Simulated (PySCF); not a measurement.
# Timings for C2H3NOSi: PBE, B3LYP and more

C2H3NOSi (SMILES N#C[SiH2]C=O) has 8 atoms, and is taken here as neutral and with spin multiplicity 1. An NMR calculation at the B3LYP/pcSseg-2 level (229 basis functions) took 16 s in PySCF, on 1 thread of an Arm Neoverse V2. Every run below took under a minute.

Neighbour distances include: Si–C 1.87 to 1.92 Å, C–O 1.20 Å, C–N 1.15 Å, Si–H 1.46 Å. Single points with forces, run with PySCF 2.14.0. Each one ran with 1 thread of an Intel Xeon at 2.7 GHz.

| Method | Basis | Energy (hartree) | HOMO–LUMO gap (eV) | Dipole (D) | Wall time |
| --- | --- | --- | --- | --- | --- |
| SVWN5 | 6-31G** (89 functions) | −494.55004 | 2.73 | 2.62 | 21 s |
| TPSS | 6-31G* (80 functions) | −497.47407 | 3.16 | 2.55 | 55 s |
| HF | def2-SVP (89 functions) | −495.44513 | 13.47 | 2.79 | 6.0 s |
| B3LYP | 6-31G* (80 functions) | −497.43533 | 5.08 | 2.61 | 29 s |
| PBE0 | def2-SVP (89 functions) | −496.82729 | 5.49 | 2.59 | 41 s |

At the same numerical settings on the same kind of machine, B3LYP/6-31G* took about 0.53 times as long as TPSS/6-31G*. A ratio under one can come from fewer iterations or a quieter host. No ratio to TPSS/6-31G* is drawn for PBE0/def2-SVP, since the runs differ in settings.

Another geometry was used too. Neighbour distances include: Si–C 1.86 to 1.93 Å, C–O 1.20 Å, C–N 1.16 Å, Si–H 1.49 Å. NMR calculations, computed with PySCF 2.14.0 (with in-house routines). Settings: pcSseg-2 (229 functions); density fitting. Each one ran with 1 thread of an Arm Neoverse V2.

| Method | Mean C shielding (ppm) | Mean H shielding (ppm) | HOMO–LUMO gap (eV) | Wall time |
| --- | --- | --- | --- | --- |
| PBE | −3.8 | 24.24 | 2.82 | 21 s |
| B3LYP | −5.0 | 24.65 | 4.92 | 16 s |

On like hardware and at like settings, B3LYP took about 0.76 times as long as PBE. A ratio under one can come from fewer iterations or a quieter host.

The PBE0/def2-SVP run was launched with `OMP_NUM_THREADS=1 python calc.py`.

Each time is the wall time of a single run on a host shared with other jobs, which makes it rough. The results hold for the settings shown, and need not be converged.
